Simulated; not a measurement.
# How long does HSE06 take for BeGa15N15?

The system is a supercell of composition BeGa15N15 with a charge of +1 per cell. A run at the HSE06 level (31 atoms, 1×1×1 shifted k mesh) took 39 s, on 8 threads of an Intel Xeon 6975P-C (Granite Rapids), building on an earlier run. Every run below took under a minute.

Cell: 31 atoms, edges of 6.437, 6.437 and 10.487 Å, angles of 90°, 90° and 120°, 12.14 Å³ per atom. Single points with forces, run with an electronic-structure code. Settings: a 1×1×1 shifted k mesh; spin-polarised; total moment held. Each one ran with 8 threads of an Intel Xeon 6975P-C (Granite Rapids).

| Method | Basis | Gap (eV) | Largest force (eV/Å) | Net moment (μB) | Wall time | Notes |
| --- | --- | --- | --- | --- | --- | --- |
| PBE | PAW (an earlier set), 550 eV | 0.75 | 0.017 | 1.00 | 4.4 s |  |
| r²SCAN | PAW (an earlier set), 500 eV | 1.11 | 0.251 | 1.00 | 6.4 s |  |
| HSE06 | PAW (an earlier set), 420 eV | 1.67 | 0.357 | 1.00 | 39 s | started from an earlier run; also populations, field gradients and analysis of states |

No ratio to PBE is drawn for r²SCAN or HSE06, since the runs differ in settings. At one k point in this cell, the results of HSE06 may be off.

The HSE06 run was launched with `dft run input.yaml --threads 8 --pin off --max-ram 19783MiB --backend cpu --events-out ev --progress --plain --runs-dir out`.

Each time is the wall time of a single run on a host shared with other jobs, which makes it rough. The times of the program are those of a development build of December 2026. With spin, its times can include a search for a lower state. Gaps lie between the cell's highest filled and lowest empty level on the k mesh. The 1×1×1 mesh is coarse, and a denser one would cost more. The results hold for the settings shown, and need not be converged.
